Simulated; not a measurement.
B8Cl2 at 8 levels of theory: results, times and hardware

B8Cl2 has 10 atoms, and is taken here as neutral and with spin multiplicity 1. A run at the CCSD(T)/def2-SVP level (148 basis functions) needed 29 s, on 4 threads of an Arm Neoverse V1, building on an earlier run.

Neighbour distances: B–Cl 1.74 Å, B–B 1.59 to 2.05 Å. Single points, computed with an electronic-structure code. Settings: no search from other starts. Hardware for each run: 4 threads of an Arm Neoverse V1.

Method     Basis                      Energy (hartree)  Correlation energy (hartree)  HOMO–LUMO gap (eV)  Dipole (D)  Wall time  Notes
PBE-D4     def2-TZVP (322 functions)  −1118.52536       –                             2.14                0.96        6.0 s      started from an earlier run; also forces
r²SCAN-D4  def2-TZVP (322 functions)  −1119.01081       –                             2.43                –           10 s       started from an earlier run
HF         STO-3G (58 functions)      −1103.91276       –                             10.84               –           0.30 s
PBE0-D4    def2-TZVP (322 functions)  −1118.62547       –                             3.92                –           11 s       started from an earlier run
ωB97M-V    def2-TZVP (322 functions)  −1119.06487       –                             7.82                –           21 s       started from an earlier run
ωB97X-V    def2-TZVP (322 functions)  −1118.99215       –                             8.06                –           19 s       started from an earlier run
MP2        def2-TZVP (322 functions)  −1117.52623       −1.13426                      –                   –           11 s       18 frozen orbitals; started from an earlier run
CCSD(T)    def2-SVP (148 functions)   −1116.88833       −1.01622                      –                   –           29 s       18 frozen orbitals; started from an earlier run

No ratio to PBE-D4/def2-TZVP is drawn for the higher levels, since the runs differ in settings.

The CCSD(T)/def2-SVP run was launched with:
    dft run in.yaml --threads 4 --pin off --events-out ev --progress --plain --max-ram 4787MiB

Times are wall-clock times, each measured once on a host shared with other jobs, which makes it rough. The times of the program are those of a development build of December 2026. Results belong to these settings; their convergence is not shown here.
